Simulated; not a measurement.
# Timings for CuPS: r²SCAN, CCSD(T) and more

CuPS (SMILES S=[P][Cu]) has 3 atoms, and is taken here as neutral and with spin multiplicity 1. A run at the CCSD(T)/def2-TZVPP level (148 basis functions) finished in 1.8 min, on 1 thread of an Intel Xeon at 2.5 GHz (Skylake/Cascade Lake). Every run below took under five minutes.

Neighbour distances: Cu–P 2.18 Å, P–S 1.96 Å. Single points, run with an electronic-structure code. Each run used 1 thread of an Intel Xeon at 2.5 GHz (Skylake/Cascade Lake).
- PBE0 (def2-TZVPD, 137 functions; also forces): 14 s; energy −2379.57781 hartree, HOMO–LUMO gap 2.21 eV, dipole 3.32 D
- CCSD(T) (def2-TZVPP, 148 functions; 15 frozen orbitals): 1.8 min; energy −2378.33488 hartree, correlation energy −1.12973 hartree

No ratio is drawn from the two times, since the runs differ in settings.

Another geometry was used too. Neighbour distances: Cu–P 2.25 Å, P–S 1.95 Å. Single point, run with an electronic-structure code. Settings: def2-SVP (67 functions); no search from other starts. r²SCAN-D4 took 7.3 s on 1 thread of an Intel Xeon at 2.5 GHz (Skylake/Cascade Lake). Result: energy −2379.52275 hartree.

A busy host probably lengthened the run of r²SCAN-D4.

The CCSD(T)/def2-TZVPP run was launched with `dft run input.yaml --threads 1 --pin off --max-ram 2610MiB --events-out events.jsonl --progress --plain --runs-dir runs`.

Times are wall-clock times, each measured once on a shared host, where other jobs can slow it. The program was a development build of December 2026, and later builds may differ in speed. Unless noted, its times include a search for a lower state from other starts. The results hold for the settings shown, and need not be converged.
